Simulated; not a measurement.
# Si2N2H7: results and run times by method

Si2N2H7 (SMILES N[SiH2][SiH]=[NH2+]) has 11 atoms, and is taken here with a charge of +1 and with spin multiplicity 1. A run at the r²SCAN-D4/def2-SVP level (99 basis functions) needed 1.6 s, on 2 threads of an Intel Xeon Platinum 8259CL (Cascade Lake). Every run below took under ten seconds.

Neighbour distances: Si–Si 2.38 Å, Si–N 1.69 to 1.70 Å, Si–H 1.46 Å, N–H 1.01 Å. Single points, run with an electronic-structure code. Hardware for each run: 2 threads of an Intel Xeon Platinum 8259CL (Cascade Lake).
- r²SCAN-D4 (def2-SVP, 99 functions; no search from other starts): 1.6 s; energy −692.08990 hartree, HOMO–LUMO gap 2.78 eV
- HF (STO-3G, 35 functions): 0.20 s; energy −682.63606 hartree

No cost ratio is given, since the runs differ in settings.

The r²SCAN-D4/def2-SVP run was launched with `dft run input.yaml --threads 2 --pin off --max-ram 4350MiB --events-out events.jsonl --progress --plain --runs-dir runs`.

Each time is the wall time of a single run on a shared host, where other jobs can slow it. The times of the program are those of a development build of December 2026. Unless noted, its times include a search for a lower state from other starts. The results hold for the settings shown, and need not be converged.
